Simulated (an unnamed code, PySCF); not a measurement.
# GeHBr: results and run times by method

GeHBr has 3 atoms, and is taken here as neutral and with spin multiplicity 1. A run at the CCSDT(Q)/cc-pVTZ level (100 basis functions) took 25 s in the unnamed code, on one NVIDIA H100 GPU and 2 threads of an AMD EPYC 7R13 (Zen 3).

Neighbour distances: Ge–Br 2.30 Å, Ge–H 1.56 Å. Single points, computed with the unnamed code.

| Method | Basis | Energy (hartree) | Correlation energy (hartree) | Wall time | Hardware | Notes |
| --- | --- | --- | --- | --- | --- | --- |
| PBE | cc-pVDZ (59 functions) | −4650.99821 | – | 1.8 s | 1 thread, AMD EPYC 7R13 (Zen 3) | unrestricted |
| r²SCAN | cc-pVDZ (59 functions) | −4651.66984 | – | 4.3 s | 1 thread, AMD EPYC 7R13 (Zen 3) | unrestricted |
| HF | cc-pVDZ (59 functions) | −4648.30914 | – | 3.0 s | 1 thread, AMD EPYC 7R13 (Zen 3) | unrestricted |
| HSE06 | cc-pVDZ (59 functions) | −4651.14439 | – | 3.2 s | 1 thread, AMD EPYC 7R13 (Zen 3) | unrestricted |
| PBE0 | cc-pVDZ (59 functions) | −4651.13920 | – | 2.7 s | 1 thread, AMD EPYC 7R13 (Zen 3) | unrestricted |
| ωB97M-V | cc-pVDZ (59 functions) | −4651.44026 | – | 11 s | 1 thread, AMD EPYC 7R13 (Zen 3) | unrestricted |
| B2PLYP | cc-pVDZ (59 functions) | −4650.84837 | – | 3.7 s | 1 thread, AMD EPYC 7R13 (Zen 3) | 28 frozen orbitals; unrestricted |
| RPA@PBE | cc-pVDZ (59 functions) | −4648.61626 | −0.34077 | 2.4 s | 1 thread, AMD EPYC 7R13 (Zen 3) | 28 frozen orbitals; unrestricted |
| CCSD(T) | cc-pVDZ (59 functions) | −4648.53056 | −0.22346 | 1.3 s | 1 thread, AMD EPYC 7R13 (Zen 3) | 28 frozen orbitals |
| CCSD(T) | def2-QZVPP (208 functions) | −4648.78384 | −0.32049 | 27 s | 1 thread, Arm Neoverse V2 | 28 frozen orbitals |
| CCSDT(Q) | cc-pVTZ (100 functions) | −4648.75444 | −0.29444 | 25 s | 1 × NVIDIA H100 + 2 threads, AMD EPYC 7R13 (Zen 3) | 28 frozen orbitals; unrestricted |
| CCSDTQ | cc-pVDZ (59 functions) | −4648.53181 | −0.22470 | 15 s | 1 × NVIDIA H100 + 2 threads, AMD EPYC 7R13 (Zen 3) | 28 frozen orbitals |

No ratio to PBE/cc-pVDZ is drawn for the higher levels, because of different hardware or settings or searches for a lower state. ⟨S²⟩ of the unrestricted determinant reaches 0.35, against 0.00 for a pure spin state. CCSDTQ/cc-pVDZ lies 1.25 millihartree below CCSD(T)/cc-pVDZ. The T1 diagnostic reaches 0.079, so coupled cluster is less dependable here than usual.

Neighbour distances at the start: Ge–Br 2.34 Å, Ge–H 1.60 Å. Geometry optimisations, computed with the unnamed code.

| Method | Basis | Energy (hartree) | Correlation energy (hartree) | Dipole (D) | Wall time | Hardware | Notes |
| --- | --- | --- | --- | --- | --- | --- | --- |
| PBE-D4 | def2-TZVPP (110 functions) | −4651.07475 | – | 1.63 | 6.4 s | 2 threads, Intel Xeon Platinum 8488C (Sapphire Rapids) |  |
| r²SCAN-D4 | def2-TZVPP (110 functions) | −4651.74547 | – | 1.58 | 6.7 s | 2 threads, Intel Xeon Platinum 8488C (Sapphire Rapids) |  |
| B3LYP-D4 | def2-TZVPP (110 functions) | −4651.85615 | – | 1.89 | 9.9 s | 2 threads, Intel Xeon Platinum 8488C (Sapphire Rapids) |  |
| B2PLYP | def2-TZVPP (110 functions) | −4651.02115 | – | – | 23 s | 2 threads, Intel Xeon Platinum 8488C (Sapphire Rapids) | 18 frozen orbitals |
| MP2 | def2-TZVPP (110 functions) | −4648.88699 | −0.50271 | – | 17 s | 2 threads, virtual AMD Turin (Zen 5) | 18 frozen orbitals |
| CCSD(T) | cc-pV(T+d)Z | −4648.90175 | −0.43128 | – | 64 s | 4 threads, Intel Xeon Platinum 8488C (Sapphire Rapids) | 18 frozen orbitals |

No ratio to PBE-D4/def2-TZVPP is drawn for the higher levels, because of different hardware or settings or possibly different numbers of steps.

Neighbour distances: Ge–Br 2.34 Å, Ge–H 1.60 Å. The geometry need not be a minimum. Single points, run with PySCF 2.14.0.

| Method | Basis | Energy (hartree) | Correlation energy (hartree) | HOMO–LUMO gap (eV) | Dipole (D) | Notes |
| --- | --- | --- | --- | --- | --- | --- |
| KT2 | DZVP (56 functions) | −4669.09321 | – | 2.05 | 1.61 | density fitting |
| r²SCAN | STO-6G (37 functions) | −4627.41055 | – | 0.71 | 1.08 |  |
| B3LYP | STO-6G (37 functions) | −4627.20013 | – | 3.24 | 1.24 |  |
| B2PLYP | STO-6G (37 functions) | −4626.53713 | – | – | – | 18 frozen orbitals |
| MP2 | STO-6G (37 functions) | −4624.51649 | −0.03530 | – | – | 18 frozen orbitals |
| CISD | STO-6G (37 functions) | −4624.53154 | −0.05034 | – | – | 18 frozen orbitals |
| CCSD(T) | STO-6G (37 functions) | −4624.53416 | −0.05297 | – | – | 18 frozen orbitals |
| CCSDT(Q) | STO-6G (37 functions) | −4624.53458 | −0.05339 | – | – | 18 frozen orbitals |

CCSDT(Q)/STO-6G lies 0.42 millihartree below CCSD(T)/STO-6G.

The CCSDT(Q)/cc-pVTZ run was launched with `dft run in.yaml --threads 2 --pin off --events-out ev --progress --plain --max-ram 24576MiB --backend cuda --devices 0, --max-vram 18GiB`.

Each time is the wall time of a single run on a shared host, where other jobs can slow it. Other jobs may have used the GPU too. The times of the unnamed code are those of a development build of December 2026. Unless noted, its times include a search for a lower state from other starts. The results hold for the settings shown, and need not be converged.
